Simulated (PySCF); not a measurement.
# C5H10Si at 3 levels of theory: results, times and hardware

C5H10Si (SMILES C=C(C)C1C[SiH2]1) has 16 atoms, and is taken here as neutral and with spin multiplicity 1. An NMR calculation at the B3LYP/def2-SVPD level (204 basis functions) needed 23 s in PySCF, on 1 thread of an Arm Neoverse V2.

Neighbour distances: Si–C 1.88 to 1.91 Å, C–C 1.33 to 1.54 Å, Si–H 1.45 Å, C–H 1.08 to 1.09 Å. NMR calculations, computed with PySCF 2.14.0 (with in-house routines). Settings: density fitting. Each one ran with 1 thread of an Arm Neoverse V2.

| Method | Basis | Mean C shielding (ppm) | Mean H shielding (ppm) | HOMO–LUMO gap (eV) | Wall time | Notes |
| --- | --- | --- | --- | --- | --- | --- |
| PBE | def2-SVP (138 functions) | 134.0 | 29.40 | 4.31 | 18 s | also field gradients and a triplet excitation |
| B3LYP | def2-SVPD (204 functions) | 133.3 | 29.58 | 5.58 | 23 s | also fields on a grid |
| PBE0 | pcSseg-1 (159 functions) | 125.0 | 29.32 | 6.08 | 14 s | also field gradients |

No ratio to PBE/def2-SVP is drawn for B3LYP/def2-SVPD or PBE0/pcSseg-1, since the runs differ in settings.

Each time is the wall time of a single run on a shared host, where other jobs can slow it. The results hold for the settings shown, and need not be converged.
